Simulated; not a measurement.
# C3H5O: results and run times by method

C3H5O has 9 atoms, and is taken here with a charge of +1 and with spin multiplicity 1. A geometry optimisation at the PBE0-D4/def2-TZVP level (154 basis functions) took 32 s, on 2 threads of an Arm Neoverse V1. Every run below took under a minute.

Neighbour distances at the start: C–O 1.28 to 1.43 Å, C–C 1.51 Å, C–H 1.10 to 1.12 Å. Geometry optimisation, run with an electronic-structure code. Settings: def2-TZVP (154 functions). PBE0-D4 took 32 s on 2 threads of an Arm Neoverse V1. Result: energy −191.89422 hartree.

Neighbour distances at the start: C–O 1.20 to 1.43 Å, C–C 1.55 Å, C–H 1.06 to 1.09 Å. Geometry optimisation, run with an electronic-structure code. Settings: def2-SVP (81 functions). PBE-D4 took 15 s on 2 threads of an Arm Neoverse V2. Result: energy −191.76824 hartree.

The PBE0-D4/def2-TZVP run was launched with `dft run in.yaml --threads 2 --pin off --events-out ev --progress --plain --max-ram 4352MiB`.

Times are wall-clock times, each measured once on a shared host, where other jobs can slow it. The times of the program are those of a development build of December 2026. Unless noted, its times include a search for a lower state from other starts. The results hold for the settings shown, and need not be converged.
